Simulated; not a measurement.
# The cost of calculations on C2H4BNOTe

C2H4BNOTe has 10 atoms, and is taken here with a charge of +1 and with spin multiplicity 2. A run at the BHLYP-D4/def2-TZVP level (229 basis functions) took 10 s, on 4 threads of an Arm Neoverse V1.

Neighbour distances include: B–Te 2.14 Å, C–O 1.38 Å, B–O 1.38 Å, C–N 1.26 to 1.47 Å. Single points, computed with an electronic-structure code. Settings: unrestricted. Each one ran with 4 threads of an Arm Neoverse V1.
- SVWN5 (STO-3G, 56 functions): 1.6 s; energy −6771.51358 hartree
- BHLYP-D4 (def2-TZVP, 229 functions; core potential): 10 s; energy −501.09943 hartree

No ratio is drawn from the two times, since the runs differ in settings.

The BHLYP-D4/def2-TZVP run was launched with `dft run in.yaml --threads 4 --pin off --events-out ev --progress --plain --max-ram 10444MiB`.

Each time is the wall time of a single run on a host shared with other jobs, which makes it rough. The times of the program are those of a development build of December 2026. Unless noted, its times include a search for a lower state from other starts. The results hold for the settings shown, and need not be converged.
